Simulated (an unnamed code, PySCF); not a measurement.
The cost of calculations on C2H9BrSi2

C2H9BrSi2 (SMILES CC([SiH3])[SiH2]Br) has 14 atoms, and is taken here as neutral and with spin multiplicity 1. An NMR calculation at the PBE0/pcSseg-1 level (168 basis functions) finished in PySCF.

Neighbour distances include: Si–Br 2.22 Å, Si–C 1.89 to 1.92 Å, C–C 1.53 Å, Si–H 1.46 to 1.47 Å. Single points, run with the unnamed code. Each one ran with 2 threads of an Intel Xeon at 2.5 GHz (Skylake/Cascade Lake).

Method     Basis                     Energy (hartree)  Wall time  Notes
r²SCAN-D4  def2-SVP (141 functions)  −3234.14768       13 s       no search from other starts
HF         STO-3G (55 functions)     −3196.00239       2.4 s

No ratio is drawn from the two times, since the runs differ in settings.

Another geometry was used too. Neighbour distances include: Si–Br 2.22 Å, Si–C 1.89 to 1.91 Å, C–C 1.53 Å, Si–H 1.46 to 1.47 Å. NMR calculation with field gradients, run with PySCF 2.14.0 (with in-house routines). Settings: pcSseg-1 (168 functions); density fitting; PBE0. Result: mean C shielding 177.6 ppm, mean H shielding 28.69 ppm, HOMO–LUMO gap 8.20 eV.

The r²SCAN-D4/def2-SVP run was launched with:
    dft run input.yaml --threads 2 --pin off --max-ram 4350MiB --events-out events.jsonl --progress --plain --runs-dir runs

Times are wall-clock times, each measured once on a shared host, where other jobs can slow it. The unnamed code was a development build of December 2026, and later builds may differ in speed. Unless noted, its times include a search for a lower state from other starts. Results belong to these settings; their convergence is not shown here.
